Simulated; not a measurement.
# The cost of calculations on Si3N2H10

Si3N2H10 (SMILES N[SiH2][SiH2][SiH2]N) has 15 atoms, and is taken here as neutral and with spin multiplicity 1. A run at the CCSD(T)/def2-SVP level (132 basis functions) finished in 20 s, on 2 threads of an Arm Neoverse V1. Every run below took under a minute.

Neighbour distances: Si–Si 2.35 to 2.37 Å, Si–N 1.76 Å, Si–H 1.50 to 1.52 Å, N–H 1.02 to 1.03 Å. Single points, run with an electronic-structure code. Hardware for each run: 2 threads of an Arm Neoverse V1.
- MP2 (def2-TZVPP, 328 functions; 17 frozen orbitals): 12 s; energy −982.45731 hartree, correlation energy −0.81175 hartree
- CCSD(T) (def2-SVP, 132 functions; 17 frozen orbitals): 20 s; energy −981.94014 hartree, correlation energy −0.74408 hartree

No cost ratio is given, since the runs differ in settings.

Another geometry was used too. Neighbour distances: Si–Si 2.30 to 2.31 Å, Si–N 1.73 Å, Si–H 1.47 to 1.48 Å, N–H 1.01 Å. Single point, run with an electronic-structure code. Settings: def2-SVP (132 functions); no search from other starts. r²SCAN-D4 took 3.3 s on 2 threads of an Arm Neoverse V1. Result: energy −983.52525 hartree, HOMO–LUMO gap 5.12 eV.

The CCSD(T)/def2-SVP run was launched with `dft run input.yaml --threads 2 --pin off --max-ram 5220MiB --events-out events.jsonl --progress --plain --runs-dir runs`.

Each time is the wall time of a single run on a host shared with other jobs, which makes it rough. The times of the program are those of a development build of December 2026. Unless noted, its times include a search for a lower state from other starts. The results hold for the settings shown, and need not be converged.
